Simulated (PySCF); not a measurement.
What revPBE and ωB97X cost for C2LuN2

C2LuN2 has 5 atoms, and is taken here with a charge of +1 and with spin multiplicity 1. A run at the ωB97X level (137 basis functions) took 20 s in PySCF, on 4 threads of an Intel Xeon at 2.5 GHz (Skylake/Cascade Lake), building on an earlier run. Every run below took under a minute.

Neighbour distances: Lu–N 2.03 Å, Lu–C 3.22 Å, C–N 1.20 Å. Single points with forces, computed with PySCF 2.14.0. Settings: Lu def2-SVP with ECP28, N def2-SVP, C def2-SVP (137 functions); density fitting; started from an earlier run. Hardware for each run: 4 threads of an Intel Xeon at 2.5 GHz (Skylake/Cascade Lake).

Method  Energy (hartree)  HOMO–LUMO gap (eV)  Wall time
revPBE  −1421.81771       1.87                16 s
ωB97X   −1421.52195       9.05                20 s

No cost ratio is given, because of a start from an earlier run.

The ωB97X run was launched with:
    OMP_NUM_THREADS=4 python run.py

Times are wall-clock times, each measured once on a shared host, where other jobs can slow it. The results hold for the settings shown, and need not be converged.
